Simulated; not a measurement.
# CH2Cl3Ta at 10 levels of theory: results, times and hardware

CH2Cl3Ta has 7 atoms, and is taken here as neutral and with spin multiplicity 1. A run at the CCSD(T)/def2-TZVP level (194 basis functions) took 98 s, on 4 threads of an Arm Neoverse V1, building on an earlier run. Every run below took under five minutes.

Neighbour distances: Ta–Cl 2.29 to 2.32 Å, Ta–C 1.91 Å, C–H 1.10 Å. Single points, computed with an electronic-structure code. Settings: def2-TZVP (194 functions); no search from other starts; core potential; started from an earlier run. Each run used 4 threads of an Arm Neoverse V1.

| Method | Energy (hartree) | Correlation energy (hartree) | HOMO–LUMO gap (eV) | Dipole (D) | Wall time | Notes |
| --- | --- | --- | --- | --- | --- | --- |
| PBE-D4 | −1476.59143 | – | 2.18 | – | 2.4 s |  |
| revPBE-D4 | −1476.98299 | – | 2.19 | – | 2.4 s |  |
| r²SCAN-D4 | −1477.08689 | – | 2.54 | 0.79 | 6.5 s | also forces |
| HF | −1474.14305 | – | 10.38 | – | 2.2 s |  |
| B3LYP-D4 | −1477.24117 | – | 3.73 | – | 3.6 s |  |
| PBE0-D4 | −1476.65365 | – | 4.14 | – | 3.6 s |  |
| ωB97M-V | −1476.98249 | – | 8.43 | – | 12 s |  |
| B2PLYP | −1476.60856 | – | – | – | 6.0 s | 16 frozen orbitals |
| RPA@PBE | −1475.73850 | −1.67446 | – | – | 5.5 s | 16 frozen orbitals |
| CCSD(T) | −1475.30634 | −1.16329 | – | – | 98 s | 16 frozen orbitals |

No ratio to PBE-D4 is drawn for the higher levels, because of different settings or a start from an earlier run.

The CCSD(T) run was launched with `dft run in.yaml --threads 4 --pin off --events-out ev --progress --plain --max-ram 3916MiB`.

Times are wall-clock times, each measured once on a host shared with other jobs, which makes it rough. The program was a development build of December 2026, and later builds may differ in speed. The results hold for the settings shown, and need not be converged.
